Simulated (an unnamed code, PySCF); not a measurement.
# C6H7B2F: results and run times by method

C6H7B2F (SMILES C=CC1=CBC=CB1F) has 16 atoms, and is taken here as neutral and with spin multiplicity 1. A run at the CCSD(T)/def2-SVP level (161 basis functions) finished in 63 s in the unnamed code, on 4 threads of an Arm Neoverse V1.

Neighbour distances include: B–F 1.33 Å, C–C 1.34 to 1.46 Å, B–C 1.55 to 1.58 Å, C–H 1.09 to 1.10 Å. Single points, computed with the unnamed code. Hardware for each run: 4 threads of an Arm Neoverse V1.
- MP2 (def2-TZVPP, 377 functions; 9 frozen orbitals): 15 s; energy −381.62573 hartree, correlation energy −1.36527 hartree
- CCSD(T) (def2-SVP, 161 functions; 9 frozen orbitals): 63 s; energy −381.05110 hartree, correlation energy −1.21981 hartree

No cost ratio is given, since the runs differ in settings.

Another geometry was used too. Neighbour distances include: B–F 1.33 Å, C–C 1.33 to 1.45 Å, B–C 1.54 to 1.58 Å, C–H 1.08 to 1.09 Å. NMR calculation with field gradients and a triplet excitation, run with PySCF 2.14.0 (with in-house routines). Settings: pcSseg-1 (188 functions); density fitting; PBE0. Result: mean C shielding 29.1 ppm, mean H shielding 24.82 ppm, HOMO–LUMO gap 3.66 eV.

Neighbour distances include: B–F 1.33 Å, C–C 1.33 to 1.45 Å, B–C 1.54 to 1.58 Å, C–H 1.08 to 1.09 Å. Single point, run with the unnamed code. Settings: def2-SVP (161 functions); no search from other starts. r²SCAN-D4 took 2.6 s on 4 threads of an Arm Neoverse V1. Result: energy −381.89952 hartree.

The CCSD(T)/def2-SVP run was launched with `dft run input.yaml --threads 4 --pin off --max-ram 7830MiB --events-out events.jsonl --progress --plain --runs-dir runs`.

Times are wall-clock times, each measured once on a host shared with other jobs, which makes it rough. The times of the unnamed code are those of a development build of December 2026. Unless noted, its times include a search for a lower state from other starts. Results belong to these settings; their convergence is not shown here.
